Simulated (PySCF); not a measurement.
# Timings for C5H6N2O: KT2, PBE0 and more

C5H6N2O (SMILES C=CCc1ncno1) has 14 atoms, and is taken here as neutral and with spin multiplicity 1. An NMR calculation at the PBE0/pcSseg-1 level (166 basis functions) took 23 s in PySCF, on 1 thread of an Arm Neoverse V2. Every run below took under a minute.

Neighbour distances include: N–O 1.36 Å, C–O 1.34 Å, C–N 1.30 to 1.36 Å, C–C 1.32 to 1.51 Å. NMR calculations with field gradients, run with PySCF 2.14.0 (with in-house routines). Settings: density fitting. Each run used 1 thread of an Arm Neoverse V2.

| Method | Basis | Mean C shielding (ppm) | Mean H shielding (ppm) | HOMO–LUMO gap (eV) | Wall time | Notes |
| --- | --- | --- | --- | --- | --- | --- |
| KT2 | pcseg-1 (142 functions) | 73.9 | 26.32 | 5.05 | 21 s |  |
| LC-ωPBE | pcSseg-1 (166 functions) | 56.7 | 26.17 | 12.27 | 27 s |  |
| PBE0 | pcSseg-1 (166 functions) | 56.2 | 26.13 | 7.18 | 23 s | also fields on a grid |

No ratio to KT2/pcseg-1 is drawn for LC-ωPBE/pcSseg-1 or PBE0/pcSseg-1, since the runs differ in settings.

Each time is the wall time of a single run on a host shared with other jobs, which makes it rough. Results belong to these settings; their convergence is not shown here.
